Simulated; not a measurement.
# How long does r²SCAN take for ScPt3?

The system is a crystal of composition ScPt3. A relaxation of cell and atoms at the r²SCAN level (4 atoms, 10×10×10 k mesh) needed 92 s, on 1 thread of an Intel Xeon Platinum 8259CL (Cascade Lake). Every run below took under five minutes.

Starting cell: 4 atoms, space group Pm-3m, edges of 3.954 Å, angles of 90°, 15.45 Å³ per atom. Relaxations of cell and atoms, computed with an electronic-structure code. Settings: no spin polarisation.

| Method | Basis | k mesh | Relaxed volume (Å³/atom) | Gap (eV) | Wall time | Hardware |
| --- | --- | --- | --- | --- | --- | --- |
| PBE | PAW, 420 eV | 6×6×6 | 16.07 | none | 4.5 s | 4 threads, Arm Neoverse V1 |
| r²SCAN | PAW, 500 eV | 10×10×10 | 15.73 | none | 92 s | 1 thread, Intel Xeon Platinum 8259CL (Cascade Lake) |

No ratio is drawn from the two times, since the runs differ in hardware and settings.

The r²SCAN run was launched with `dft run input.yaml --threads 1 --pin off --max-ram 2560MiB --backend cpu --events-out ev --progress --plain --runs-dir out`.

Times are wall-clock times, each measured once on a host shared with other jobs, which makes it rough. The program was a development build of December 2026, and later builds may differ in speed. Results belong to these settings; their convergence is not shown here.
